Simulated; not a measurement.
# How long does RPA@PBE take for C6H11O3?

C6H11O3 has 20 atoms, and is taken here as neutral and with spin multiplicity 2. A run at the RPA@PBE/def2-SVP level (181 basis functions) needed 4.2 s, on 8 threads of an Intel Xeon Platinum 8259CL (Cascade Lake).

Neighbour distances: C–O 1.21 to 1.45 Å, C–C 1.48 to 1.52 Å, C–H 1.09 to 1.11 Å. Single points, run with an electronic-structure code. Settings: def2-SVP (181 functions); unrestricted. Each one ran with 8 threads of an Intel Xeon Platinum 8259CL (Cascade Lake).

| Method | Energy (hartree) | Correlation energy (hartree) | Wall time | Notes |
| --- | --- | --- | --- | --- |
| PBE | −459.96937 | – | 2.0 s |  |
| SVWN5 | −456.73339 | – | 1.3 s |  |
| r²SCAN | −460.26770 | – | 3.6 s |  |
| HF | −457.80855 | – | 2.2 s |  |
| B3LYP | −460.52395 | – | 3.0 s |  |
| CAM-B3LYP | −460.31266 | – | 3.9 s |  |
| ωB97M-V | −460.32698 | – | 8.7 s |  |
| B2PLYP | −460.05138 | – | 4.5 s | 9 frozen orbitals |
| MP2 | −459.15512 | −1.34657 | 3.3 s | 9 frozen orbitals |
| RPA@PBE | −459.87617 | −2.15039 | 4.2 s | 9 frozen orbitals |

No ratio to PBE is drawn for the higher levels, because of different settings or searches for a lower state.

The RPA@PBE run was launched with `dft run job.yaml --threads 8 --pin off --max-ram 17400MiB --events-out events.jsonl --progress --plain --runs-dir runs`.

Each time is the wall time of a single run on a host shared with other jobs, which makes it rough. The program was a development build of December 2026, and later builds may differ in speed. Unless noted, its times include a search for a lower state from other starts. Results belong to these settings; their convergence is not shown here.
